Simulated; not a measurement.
# In31CO48: results and run times by method

The system is a supercell of composition In31CO48 with a charge of +1 per cell. A run at the HSE06 level (80 atoms, 1×1×1 k mesh) took 2.0 min, on 8 threads of an Arm Neoverse V2, building on an earlier run.

Cell: 80 atoms, edges of 10.289 Å, angles of 90°, 13.61 Å³ per atom. Single points with forces, run with an electronic-structure code. Settings: a 1×1×1 k mesh; no spin polarisation. Hardware for each run: 8 threads of an Arm Neoverse V2.

| Method | Basis | Gap (eV) | Largest force (eV/Å) | Wall time | Notes |
| --- | --- | --- | --- | --- | --- |
| PBE | PAW (an earlier set), 420 eV | 0.59 | 0.026 | 3.7 s | started from an earlier run |
| r²SCAN | PAW (an earlier set), 500 eV | 1.05 | 0.418 | 16 s |  |
| HSE06 | PAW (an earlier set), 420 eV | 2.07 | 0.869 | 2.0 min | started from an earlier run; also populations and analysis of states |

No ratio to PBE is drawn for r²SCAN or HSE06, since the runs differ in settings. The gap is 1.48 eV wider with HSE06 than with PBE.

The HSE06 run was launched with `dft run input.yaml --threads 8 --pin off --max-ram 19783MiB --backend cpu --events-out ev --progress --plain --runs-dir out`.

Times are wall-clock times, each measured once on a shared host, where other jobs can slow it. The times of the program are those of a development build of December 2026. Gaps lie between the cell's highest filled and lowest empty level on the k mesh. Results belong to these settings; their convergence is not shown here.
